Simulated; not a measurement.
# The cost of calculations on KBr2

KBr2 has 3 atoms, and is taken here with a charge of −1 and with spin multiplicity 1. A run at the PBE0-D4/def2-TZVPD level (150 basis functions) finished in 10 s, on 2 threads of an Arm Neoverse V1. Every run below took under a minute.

Neighbour distances: Br–Br 2.97 Å, K–Br 3.03 Å. Single points, computed with an electronic-structure code. Settings: def2-TZVPD (150 functions). Each run used 2 threads of an Arm Neoverse V1.

| Method | Energy (hartree) | HOMO–LUMO gap (eV) | Wall time | Notes |
| --- | --- | --- | --- | --- |
| PBE-D4 | −5747.39526 | 0.19 | 3.2 s | no search from other starts; started from an earlier run |
| r²SCAN-D4 | −5748.32206 | 0.72 | 7.5 s | no search from other starts; started from an earlier run |
| PBE0-D4 | −5747.62196 | 1.47 | 10 s |  |

No ratio to PBE-D4 is drawn for r²SCAN-D4 or PBE0-D4, because of different settings or a start from an earlier run. The highest filled level lies above zero in at least one run, where the extra charge is then held only by the finite basis.

The PBE0-D4 run was launched with `dft run in.yaml --threads 2 --pin off --events-out ev --progress --plain --max-ram 4352MiB`.

Each time is the wall time of a single run on a shared host, where other jobs can slow it. The times of the program are those of a development build of December 2026. Unless noted, its times include a search for a lower state from other starts. The results hold for the settings shown, and need not be converged.
